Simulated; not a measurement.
# How long does PBE-QIDH take for C20H12F6O6S3?

C20H12F6O6S3 has 47 atoms, and is taken here with a charge of +1 and with spin multiplicity 2. A run at the PBE-QIDH/def2-SVP level (562 basis functions) finished in 17 s, on one NVIDIA H100 GPU and 2 threads of an AMD EPYC 7R13 (Zen 3), building on an earlier run. Every run below took under a minute.

Neighbour distances include: C–S 1.74 to 1.76 Å, C–F 1.36 Å, C–O 1.36 to 1.43 Å, C–C 1.39 to 1.52 Å. Single points, computed with an electronic-structure code. Settings: def2-SVP (562 functions); unrestricted; no search from other starts; density fitting. Each run used one NVIDIA H100 GPU and 2 threads of an AMD EPYC 7R13 (Zen 3).
- PBE-D4 (started from an earlier run): 11 s; energy −3009.96000 hartree
- PBE0-D4: 16 s; energy −3010.05311 hartree
- PBE-QIDH (47 frozen orbitals; started from an earlier run): 17 s; energy −3008.91918 hartree

No ratio to PBE-D4 is drawn for PBE0-D4 or PBE-QIDH, because of different settings or a start from an earlier run. ⟨S²⟩ of the unrestricted determinant reaches 0.97, against 0.75 for a pure spin state.

The PBE-QIDH run was launched with `dft run in.yaml --threads 2 --pin off --events-out ev --progress --plain --max-ram 32768MiB --backend cuda --devices 0, --max-vram 18GiB`.

Times are wall-clock times, each measured once on a shared host, where other jobs can slow it. Other jobs may have used the GPU too. The program was a development build of December 2026, and later builds may differ in speed. Results belong to these settings; their convergence is not shown here.
